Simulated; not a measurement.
# Timings for C4H5Cl: PBE, CCSD(T) and more

C4H5Cl (SMILES CC=C=CCl) has 10 atoms, and is taken here as neutral and with spin multiplicity 1. A run at the CCSD(T)/def2-TZVPP level (236 basis functions) finished in 96 s, on 4 threads of an AMD EPYC 7R43 (Zen 3).

Neighbour distances: C–Cl 1.73 Å, C–C 1.30 to 1.50 Å, C–H 1.08 to 1.09 Å. Single points, run with an electronic-structure code. Hardware for each run: 4 threads of an AMD EPYC 7R43 (Zen 3).

| Method | Basis | Energy (hartree) | Correlation energy (hartree) | HOMO–LUMO gap (eV) | Dipole (D) | Wall time | Notes |
| --- | --- | --- | --- | --- | --- | --- | --- |
| PBE-D4 | def2-TZVPP (236 functions) | −615.25386 | – | 4.58 | 2.09 | 2.4 s | also forces |
| r²SCAN-D4 | def2-TZVPP (236 functions) | −615.51682 | – | 4.98 | 2.21 | 4.1 s | also forces |
| B3LYP-D4 | def2-TZVPP (236 functions) | −615.67654 | – | 6.32 | 2.14 | 4.3 s | also forces |
| PBE0-D4 | def2-TZVPP (236 functions) | −615.30380 | – | 6.77 | – | 2.7 s |  |
| ωB97X-V | def2-TZVPP (236 functions) | −615.52402 | – | 11.33 | – | 6.5 s |  |
| B2PLYP | def2-TZVPP (236 functions) | −615.36811 | – | – | – | 4.9 s | 9 frozen orbitals |
| MP2 | def2-QZVPP (448 functions) | −614.79669 | −0.89091 | – | – | 24 s | 9 frozen orbitals |
| CCSD(T) | def2-TZVPP (236 functions) | −614.80352 | −0.91727 | – | – | 96 s | 9 frozen orbitals |

With matching settings and hardware, r²SCAN-D4/def2-TZVPP took about 1.7 times as long as PBE-D4/def2-TZVPP, and B3LYP-D4/def2-TZVPP about 1.8 times. No ratio to PBE-D4/def2-TZVPP is drawn for the other higher levels, since the runs differ in settings.

The CCSD(T)/def2-TZVPP run was launched with `dft run in.yaml --threads 4 --pin off --events-out ev --progress --plain --max-ram 10444MiB`.

Times are wall-clock times, each measured once on a host shared with other jobs, which makes it rough. The times of the program are those of a development build of December 2026. Unless noted, its times include a search for a lower state from other starts. Results belong to these settings; their convergence is not shown here.
